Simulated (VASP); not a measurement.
# Na2WBiO6 at 2 levels of theory: results, times and hardware

The system is a crystal of composition Na2WBiO6. A relaxation of cell and atoms at the r²SCAN level (10 atoms, 5×5×5 k mesh) needed 19 min in VASP, with 1 MPI rank on an Intel Xeon 6975P-C (Granite Rapids).

Starting cell: 10 atoms, space group Fm-3m, edges of 5.871 Å, angles of 60°, 14.31 Å³ per atom. Relaxations of cell and atoms, computed with VASP 6.6.1. Settings: plane waves to 600 eV with PAW (Bi_d, Na_pv, O, W_sv); no spin polarisation.
- PBE (4×4×4 mesh): 2.8 min with 1 MPI rank on an Intel Xeon; relaxed volume 14.16 Å³/atom, no gap
- r²SCAN (5×5×5 mesh): 19 min with 1 MPI rank on an Intel Xeon 6975P-C (Granite Rapids); relaxed volume 13.73 Å³/atom, no gap

No ratio is drawn from the two times, since the runs differ in hardware and settings. The time of r²SCAN includes a first step with PBE, which took 59 s.

Each step of the r²SCAN run was launched with `mpirun -np 1 vasp_std > vasp.out`.

Each time is the wall time of a single run on a shared host, where other jobs can slow it. Results belong to these settings; their convergence is not shown here.
